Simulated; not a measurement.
# What r²SCAN and PBE0 cost for CSbSi2

CSbSi2 has 4 atoms, and is taken here with a charge of −1 and with spin multiplicity 3, which need not be its ground state. A run at the PBE0/def2-TZVPD level (179 basis functions) took 20 s, on 1 thread of an Arm Neoverse V1.

Neighbour distances: Si–Sb 2.47 to 3.10 Å, C–Sb 2.35 Å, Si–C 1.71 to 1.83 Å. Single point, computed with an electronic-structure code. Settings: def2-TZVPD (179 functions); unrestricted; core potential. PBE0 took 20 s on 1 thread of an Arm Neoverse V1. Result: energy −857.05543 hartree.

Another geometry was used too. Neighbour distances: Si–Sb 2.60 Å, C–Sb 2.59 Å, Si–C 1.81 Å. Single point, run with an electronic-structure code. Settings: def2-SVPD (100 functions); unrestricted; no search from other starts; core potential. r²SCAN-D4 took 9.0 s on 1 thread of an Arm Neoverse V1. Result: energy −857.08783 hartree.

The highest filled level lies above zero in at least one run, where the extra charge is then held only by the finite basis.

The PBE0/def2-TZVPD run was launched with `dft run input.yaml --threads 1 --pin off --max-ram 2610MiB --events-out events.jsonl --progress --plain --runs-dir runs`.

Each time is the wall time of a single run on a host shared with other jobs, which makes it rough. The times of the program are those of a development build of December 2026. Unless noted, its times include a search for a lower state from other starts. The results hold for the settings shown, and need not be converged.
